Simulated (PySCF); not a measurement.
# Timings for CeH5S3O: r²SCAN and TPSSh

CeH5S3O has 10 atoms, and is taken here with a charge of +1 and with spin multiplicity 1. A run at the TPSSh level (123 basis functions) needed 14 s in PySCF, on 2 threads of an Arm Neoverse V1, building on an earlier run.

Neighbour distances: Ce–S 2.54 Å, Ce–O 2.41 Å, S–H 1.36 Å, O–H 0.97 Å. Single points with forces, computed with PySCF 2.14.0. Settings: Ce lcecp-2-SVP with ECP46, S def2-SVP, H def2-SVP, O def2-SVP (123 functions); density fitting; started from an earlier run. Each run used 2 threads of an Arm Neoverse V1.
- r²SCAN: 14 s; energy −1310.76549 hartree, HOMO–LUMO gap 3.81 eV
- TPSSh: 14 s; energy −1310.91234 hartree, HOMO–LUMO gap 4.28 eV

No ratio is drawn from the two times, because of a start from an earlier run.

The TPSSh run was launched with `OMP_NUM_THREADS=2 python run.py`.

Times are wall-clock times, each measured once on a shared host, where other jobs can slow it. The results hold for the settings shown, and need not be converged.
